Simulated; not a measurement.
The cost of calculations on C5H7B

C5H7B (SMILES BCC#CC=C) has 13 atoms, and is taken here as neutral and with spin multiplicity 1. A run at the CCSD(T)/def2-SVP level (119 basis functions) finished in 7.5 s, on 2 threads of an Intel Xeon 6975P-C (Granite Rapids). Every run below took under ten seconds.

Neighbour distances: C–C 1.22 to 1.46 Å, B–C 1.57 Å, C–H 1.09 to 1.12 Å, B–H 1.20 to 1.21 Å. Single points, run with an electronic-structure code. Hardware for each run: 2 threads of an Intel Xeon 6975P-C (Granite Rapids).

Method   Basis                       Energy (hartree)  Correlation energy (hartree)  Wall time  Notes
MP2      def2-TZVPP (284 functions)  −218.96571        −0.88771                      6.6 s      6 frozen orbitals
CCSD(T)  def2-SVP (119 functions)    −218.65965        −0.82042                      7.5 s      6 frozen orbitals

No cost ratio is given, since the runs differ in settings.

Another geometry was used too. Neighbour distances: C–C 1.20 to 1.45 Å, B–C 1.57 Å, C–H 1.08 to 1.10 Å, B–H 1.17 Å. Single point, computed with an electronic-structure code. Settings: def2-SVP (119 functions); no search from other starts. r²SCAN-D4 took 1.1 s on 2 threads of an Intel Xeon 6975P-C (Granite Rapids). Result: energy −219.17118 hartree, HOMO–LUMO gap 3.62 eV.

The CCSD(T)/def2-SVP run was launched with:
    dft run input.yaml --threads 2 --pin off --max-ram 5220MiB --events-out events.jsonl --progress --plain --runs-dir runs

Each time is the wall time of a single run on a host shared with other jobs, which makes it rough. The times of the program are those of a development build of December 2026. Unless noted, its times include a search for a lower state from other starts. Results belong to these settings; their convergence is not shown here.
